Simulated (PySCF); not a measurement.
How long does PBE0 take for C5H10O2?

C5H10O2 (SMILES C=COCCOC) has 17 atoms, and is taken here as neutral and with spin multiplicity 1. An NMR calculation at the PBE0/pcSseg-1 level (169 basis functions) finished in 50 s in PySCF, on 1 thread of an AMD EPYC. Every run below took under a minute.

Neighbour distances: C–O 1.36 to 1.41 Å, C–C 1.32 to 1.53 Å, C–H 1.07 to 1.10 Å. NMR calculation, run with PySCF 2.14.0 (with in-house routines). Settings: pcSseg-1 (169 functions); density fitting. PBE0 took 50 s on 1 thread of an AMD EPYC. Result: mean C shielding 98.2 ppm, mean H shielding 27.62 ppm, HOMO–LUMO gap 7.65 eV.

Another geometry was used too. Neighbour distances: C–O 1.35 to 1.41 Å, C–C 1.32 to 1.53 Å, C–H 1.07 to 1.10 Å. NMR calculation with field gradients, run with PySCF 2.14.0 (with in-house routines). Settings: pcSseg-1 (169 functions); density fitting; continuum solvent, dichloromethane. CAM-B3LYP took 48 s on 1 thread of an Arm Neoverse N1. Result: mean C shielding 91.6 ppm, mean H shielding 27.52 ppm, HOMO–LUMO gap 10.27 eV.

Each time is the wall time of a single run on a host shared with other jobs, which makes it rough. Results belong to these settings; their convergence is not shown here.
